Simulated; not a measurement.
# How long does r²SCAN take for C3H7BGaN?

C3H7BGaN has 13 atoms, and is taken here as neutral and with spin multiplicity 1. A run at the r²SCAN-D4/def2-SVP level (137 basis functions) needed 3.3 s, on 2 threads of an Intel Xeon at 2.7 GHz. Every run below took under ten seconds.

Neighbour distances include: Ga–C 2.05 to 2.32 Å, C–N 1.16 Å, C–C 1.42 Å, B–C 1.54 Å. Single points, computed with an electronic-structure code. Each run used 2 threads of an Intel Xeon at 2.7 GHz.

| Method | Basis | Energy (hartree) | HOMO–LUMO gap (eV) | Wall time | Notes |
| --- | --- | --- | --- | --- | --- |
| r²SCAN-D4 | def2-SVP (137 functions) | −2122.41506 | 4.88 | 3.3 s | no search from other starts |
| HF | STO-3G (50 functions) | −2095.22568 | – | 0.53 s |  |

No cost ratio is given, since the runs differ in settings.

The r²SCAN-D4/def2-SVP run was launched with `dft run input.yaml --threads 2 --pin off --max-ram 5220MiB --events-out events.jsonl --progress --plain --runs-dir runs`.

Times are wall-clock times, each measured once on a host shared with other jobs, which makes it rough. The times of the program are those of a development build of December 2026. Unless noted, its times include a search for a lower state from other starts. The results hold for the settings shown, and need not be converged.
